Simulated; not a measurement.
Timings for CH4OSeSi: HF and r²SCAN

CH4OSeSi (SMILES CO[Si]#[SeH]) has 8 atoms, and is taken here as neutral and with spin multiplicity 1. A run at the r²SCAN-D4/def2-SVP level (98 basis functions) finished in 1.9 s, on 2 threads of an Arm Neoverse V1. Every run below took under ten seconds.

Neighbour distances include: Si–Se 2.35 Å, Si–O 1.60 Å, C–O 1.40 Å, Se–H 1.43 Å. Single points, run with an electronic-structure code. Each run used 2 threads of an Arm Neoverse V1.

Method     Basis                    Energy (hartree)  Wall time  Notes
r²SCAN-D4  def2-SVP (98 functions)  −2806.24098       1.9 s      no search from other starts
HF         STO-3G (41 functions)    −2772.75380       0.20 s

No ratio is drawn from the two times, since the runs differ in settings.

The r²SCAN-D4/def2-SVP run was launched with:
    dft run input.yaml --threads 2 --pin off --max-ram 4350MiB --events-out events.jsonl --progress --plain --runs-dir runs

Each time is the wall time of a single run on a shared host, where other jobs can slow it. The program was a development build of December 2026, and later builds may differ in speed. Unless noted, its times include a search for a lower state from other starts. The results hold for the settings shown, and need not be converged.
